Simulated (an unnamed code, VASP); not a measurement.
# Timings for ScAs: PBE, B3LYP and more

The system is a crystal of composition ScAs. A relaxation of cell and atoms at the B3LYP level (2 atoms, 4×4×4 k mesh) took 55 s in the unnamed code, on one NVIDIA H100 GPU and 2 threads of an AMD EPYC 7R13 (Zen 3).

Starting cell: 2 atoms, space group Fm-3m, edges of 3.864 Å, angles of 60°, 20.39 Å³ per atom. Relaxations of cell and atoms, run with the unnamed code. Settings: no spin polarisation.

| Method | Basis | k mesh | Relaxed volume (Å³/atom) | Gap (eV) | Wall time | Hardware |
| --- | --- | --- | --- | --- | --- | --- |
| PBE | PAW, 420 eV | 8×8×8 | 20.62 | none | 3.3 s | 2 threads, Arm Neoverse V2 |
| r²SCAN | PAW, 500 eV | 14×14×14 | 20.51 | none | 29 s | 1 thread, Arm Neoverse V2 |
| B3LYP | PAW, 420 eV | 4×4×4 | 21.07 | none | 55 s | 1 × NVIDIA H100 + 2 threads, AMD EPYC 7R13 (Zen 3) |
| HSE06 | PAW, 420 eV | 4×4×4 | 20.42 | none | 41 s | 1 × NVIDIA H100 + 2 threads, AMD EPYC 7R13 (Zen 3) |
| PBEsol0 | PAW, 420 eV | 4×4×4 | 19.87 | none | 67 s | 1 × NVIDIA H100 + 2 threads, AMD EPYC 7R13 (Zen 3) |

No ratio to PBE is drawn for the higher levels, since the runs differ in hardware and settings.

The starting cell is the same as at the start above. Relaxations of cell and atoms, computed with VASP 6.6.1. Settings: no spin polarisation.

| Method | Basis | k mesh | Relaxed volume (Å³/atom) | Gap (eV) | Hardware |
| --- | --- | --- | --- | --- | --- |
| PBE | PAW (As, Sc_sv), 520 eV | 8×8×8 | 20.68 | none | 1 MPI rank, Intel Xeon Platinum 8488C (Sapphire Rapids) |
| r²SCAN | PAW (As, Sc_sv), 600 eV | 14×14×14 | 20.61 | none | 1 MPI rank, Intel Xeon Platinum 8259CL (Cascade Lake) |
| HSE06 | PAW (As, Sc_sv), 500 eV | 4×4×4 | 20.42 | none | 1 MPI rank, Intel Xeon Platinum 8488C (Sapphire Rapids) |

Each step of the HSE06 (VASP) run was launched with `mpirun -np 1 vasp_std > vasp.out`.

Each time is the wall time of a single run on a shared host, where other jobs can slow it. Other jobs may have used the GPU too. The unnamed code was a development build of December 2026, and later builds may differ in speed. The 4×4×4 mesh is coarse, and a denser one would cost more. Results belong to these settings; their convergence is not shown here.
